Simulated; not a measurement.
# GaSi2NH6F2: results and run times by method

GaSi2NH6F2 (SMILES F[SiH2][N]([SiH3])[GaH][F]) has 12 atoms, and is taken here as neutral and with spin multiplicity 1. A run at the CCSD(T)/def2-SVP level (140 basis functions) needed 44 s, on 2 threads of an Arm Neoverse V1.

Neighbour distances include: Ga–F 1.75 Å, Ga–N 1.84 Å, Si–F 1.63 Å, Si–N 1.74 to 1.76 Å. Single points, run with an electronic-structure code. Hardware for each run: 2 threads of an Arm Neoverse V1.
- MP2 (def2-TZVPP, 309 functions; 22 frozen orbitals): 17 s; energy −2759.44379 hartree, correlation energy −1.18279 hartree
- CCSD(T) (def2-SVP, 140 functions; 22 frozen orbitals): 44 s; energy −2758.48196 hartree, correlation energy −1.00716 hartree

No cost ratio is given, since the runs differ in settings.

Another geometry was used too. Neighbour distances include: Ga–F 1.74 Å, Ga–N 1.86 Å, Si–F 1.61 Å, Si–N 1.73 to 1.75 Å. Single point, computed with an electronic-structure code. Settings: def2-SVP (140 functions); no search from other starts. r²SCAN-D4 took 3.6 s on 2 threads of an Arm Neoverse V1. Result: energy −2761.23892 hartree, HOMO–LUMO gap 5.34 eV.

The CCSD(T)/def2-SVP run was launched with `dft run input.yaml --threads 2 --pin off --max-ram 6090MiB --events-out events.jsonl --progress --plain --runs-dir runs`.

Each time is the wall time of a single run on a host shared with other jobs, which makes it rough. The program was a development build of December 2026, and later builds may differ in speed. Unless noted, its times include a search for a lower state from other starts. Results belong to these settings; their convergence is not shown here.
